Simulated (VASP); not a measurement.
# Mn2SbAs: results and run times by method

The system is a crystal of composition Mn2SbAs. A run at the r²SCAN level (4 atoms, 7×7×4 k mesh) took 5.4 min in VASP, with 1 MPI rank on an AMD EPYC (Zen 5). Every run below took under ten minutes.

Cell: 4 atoms, space group P-6m2, edges of 3.932, 3.932 and 5.868 Å, angles of 90°, 90° and 120°, 19.65 Å³ per atom. Single points with forces, stress and populations, run with VASP 6.6.1. Settings: spin-polarised.
- LDA (plane waves to 500 eV with PAW (As, Mn_pv, Sb); 8×8×5 mesh; also fields on a grid): 85 s with 1 MPI rank on an Intel Xeon; no gap, pressure −14.2 GPa, largest force 0.314 eV/Å
- PBE (plane waves to 500 eV with PAW (As, Mn_pv, Sb); 7×7×4 mesh): 75 s with 1 MPI rank on an Intel Xeon Platinum 8375C (Ice Lake); no gap, pressure −5.4 GPa, largest force 0.224 eV/Å
- r²SCAN (plane waves to 550 eV with PAW (As, Mn_pv, Sb); 7×7×4 mesh; also fields on a grid): 5.4 min with 1 MPI rank on an AMD EPYC (Zen 5); no gap, pressure −1.8 GPa, largest force 0.157 eV/Å

No ratio to PBE is drawn for r²SCAN, since the runs differ in hardware and settings. The time of r²SCAN includes a first step with PBE, which took 67 s.

Each step of the r²SCAN run was launched with `mpirun -np 1 vasp_std > vasp.out`.

Times are wall-clock times, each measured once on a host shared with other jobs, which makes it rough. Results belong to these settings; their convergence is not shown here.
